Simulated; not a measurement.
# What BLYP and CCSD(T) cost for C2H9AsFGa

C2H9AsFGa (SMILES [CH3][Ga-]([CH3])([F])[AsH3+]) has 14 atoms, and is taken here as neutral and with spin multiplicity 1. A run at the CCSD(T)/def2-SVP level (151 basis functions) finished in 42 s, on 8 threads of an Intel Xeon at 2.5 GHz.

Neighbour distances include: Ga–As 2.75 Å, Ga–F 1.80 Å, Ga–C 1.97 Å, As–H 1.51 Å. Single points, run with an electronic-structure code. Each one ran with 8 threads of an Intel Xeon at 2.5 GHz.

| Method | Basis | Energy (hartree) | Correlation energy (hartree) | HOMO–LUMO gap (eV) | Dipole (D) | Wall time | Notes |
| --- | --- | --- | --- | --- | --- | --- | --- |
| BLYP-D4 | def2-TZVPP (315 functions) | −4342.39851 | – | 5.35 | – | 10 s |  |
| revPBE-D4 | def2-TZVPP (315 functions) | −4341.97469 | – | 5.40 | – | 8.6 s |  |
| B97M-V | def2-TZVPP (315 functions) | −4341.51248 | – | 5.82 | – | 18 s |  |
| r²SCAN-D4 | def2-TZVPP (315 functions) | −4342.21905 | – | 5.89 | 3.43 | 14 s | also forces |
| CAM-B3LYP-D4 | def2-TZVPP (315 functions) | −4342.50681 | – | 9.76 | – | 13 s |  |
| HSE06-D4 | def2-TZVPP (315 functions) | −4341.60220 | – | 6.72 | – | 13 s |  |
| PBE0-D4 | def2-TZVPP (315 functions) | −4341.61146 | – | 7.50 | – | 11 s |  |
| PBE-QIDH | def2-TZVPP (315 functions) | −4340.92647 | – | – | – | 20 s | 21 frozen orbitals |
| MP2 | def2-TZVPP (315 functions) | −4339.12423 | −1.13838 | – | – | 22 s | 21 frozen orbitals |
| RPA@PBE | def2-TZVPP (315 functions) | −4339.72139 | −1.82398 | – | – | 14 s | 21 frozen orbitals |
| CCSD(T) | def2-SVP (151 functions) | −4338.25997 | −1.01767 | – | – | 42 s | 21 frozen orbitals |

On like hardware and at like settings, PBE0-D4/def2-TZVPP took about 0.58 times as long as B97M-V/def2-TZVPP, PBE-QIDH/def2-TZVPP about 1.1 times and RPA@PBE/def2-TZVPP about 0.78 times. A ratio under one can come from fewer iterations or a quieter host. No ratio to B97M-V/def2-TZVPP is drawn for MP2/def2-TZVPP or CCSD(T)/def2-SVP, because of different settings or possibly different loads on the hosts.

The CCSD(T)/def2-SVP run was launched with `dft run in.yaml --threads 8 --pin off --events-out ev --progress --plain --max-ram 20889MiB`.

Each time is the wall time of a single run on a shared host, where other jobs can slow it. The program was a development build of December 2026, and later builds may differ in speed. Unless noted, its times include a search for a lower state from other starts. The results hold for the settings shown, and need not be converged.
